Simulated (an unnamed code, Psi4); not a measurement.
# The cost of calculations on CAgFO

CAgFO has 4 atoms, and is taken here with a charge of +1 and with spin multiplicity 2. A run at the CCSD(T)/def2-TZVPP level (149 basis functions) took 3.7 min in the unnamed code, on 4 threads of an Arm Neoverse V1, building on an earlier run.

Neighbour distances: Ag–F 1.94 Å, Ag–C 1.92 Å, C–O 1.14 Å. Single points, run with the unnamed code. Settings: unrestricted; no search from other starts; core potential; started from an earlier run. Each one ran with 4 threads of an Arm Neoverse V1.
- PBE-D4 (def2-TZVP, 133 functions): 6.0 s; energy −359.68791 hartree
- r²SCAN-D4 (def2-TZVP, 133 functions): 10 s; energy −359.83729 hartree
- PBE0-D4 (def2-TZVP, 133 functions): 5.0 s; energy −359.64910 hartree
- CCSD(T) (def2-TZVPP, 149 functions; 3 frozen orbitals): 3.7 min; energy −359.29983 hartree, correlation energy −1.25691 hartree

No ratio to PBE-D4/def2-TZVP is drawn for r²SCAN-D4/def2-TZVP, PBE0-D4/def2-TZVP or CCSD(T)/def2-TZVPP, because of different settings or a start from an earlier run.

Another geometry was used too. Neighbour distances: Ag–F 1.89 Å, Ag–C 1.91 Å, C–O 1.13 Å. Single points, computed with Psi4 1.11. Settings: def2-SVPD (100 functions); unrestricted; core potential. Each run used 1 thread of an Intel Xeon Platinum 8275CL (Skylake/Cascade Lake).
- ωB97X-V: energy −359.49269 hartree
- DSD-PBEP86 (3 frozen orbitals; density fitting for correlation): energy −358.92626 hartree

The CCSD(T)/def2-TZVPP run was launched with `dft run in.yaml --threads 4 --pin off --events-out ev --progress --plain --max-ram 3916MiB`.

Each time is the wall time of a single run on a host shared with other jobs, which makes it rough. The times of the unnamed code are those of a development build of December 2026. The results hold for the settings shown, and need not be converged.
